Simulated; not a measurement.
# What r²SCAN and PBE0 cost for Si2HOF3

Si2HOF3 (SMILES F[Si]O[SiH](F)F) has 7 atoms, and is taken here as neutral and with spin multiplicity 3, which need not be its ground state. A run at the PBE0/def2-TZVPD level (255 basis functions) finished in 21 s, on 1 thread of an Intel Xeon at 2.7 GHz. Every run below took under a minute.

Neighbour distances: Si–F 1.61 to 1.64 Å, Si–O 1.64 to 1.67 Å, Si–H 1.47 Å. Single point, run with an electronic-structure code. Settings: def2-TZVPD (255 functions); unrestricted. PBE0 took 21 s on 1 thread of an Intel Xeon at 2.7 GHz. Result: energy −954.08374 hartree.

Another geometry was used too. Neighbour distances: Si–F 1.59 to 1.63 Å, Si–O 1.60 to 1.62 Å, Si–H 1.43 Å. Single point, computed with an electronic-structure code. Settings: def2-SVP (97 functions); unrestricted; no search from other starts. r²SCAN-D4 took 4.2 s on 1 thread of an Intel Xeon at 2.7 GHz. Result: energy −953.77875 hartree.

The PBE0/def2-TZVPD run was launched with `dft run input.yaml --threads 1 --pin off --max-ram 2610MiB --events-out events.jsonl --progress --plain --runs-dir runs`.

Each time is the wall time of a single run on a shared host, where other jobs can slow it. The program was a development build of December 2026, and later builds may differ in speed. Unless noted, its times include a search for a lower state from other starts. Results belong to these settings; their convergence is not shown here.
